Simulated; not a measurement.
# SiN2H6F2: results and run times by method

SiN2H6F2 has 11 atoms, and is taken here as neutral and with spin multiplicity 1. A geometry optimisation at the B3LYP/def2-SVP level (104 basis functions) took 1.8 min, on 2 threads of an Intel Xeon Platinum 8259CL (Cascade Lake). Every run below took under five minutes.

Neighbour distances at the start: Si–F 1.62 to 1.63 Å, Si–N 1.70 Å, Si–H 1.47 Å, N–H 1.03 to 1.04 Å. No bond of normal length joins SiNH3F2 and NH3, which come within 1.88 Å. Geometry optimisation, run with an electronic-structure code. Settings: def2-SVP (104 functions). B3LYP took 1.8 min on 2 threads of an Intel Xeon Platinum 8259CL (Cascade Lake). Result: energy −602.13714 hartree, dipole 5.60 D.

Neighbour distances at the start: Si–F 1.63 Å, Si–N 1.71 Å, Si–H 1.47 Å, N–H 1.02 to 1.04 Å. No bond of normal length joins SiNH3F2 and NH3, which come within 1.87 Å. Geometry optimisation, run with an electronic-structure code. Settings: def2-SVP (104 functions). PBE-D4 took 16 s on 2 threads of an Intel Xeon 6975P-C (Granite Rapids). Result: energy −601.63162 hartree, dipole 2.69 D.

The B3LYP run was launched with `dft run input.yaml --threads 2 --pin off --max-ram 3072MiB --backend cpu --events-out ev --progress --plain --runs-dir out`.

Times are wall-clock times, each measured once on a shared host, where other jobs can slow it. The times of the program are those of a development build of December 2026. Unless noted, its times include a search for a lower state from other starts. Results belong to these settings; their convergence is not shown here.
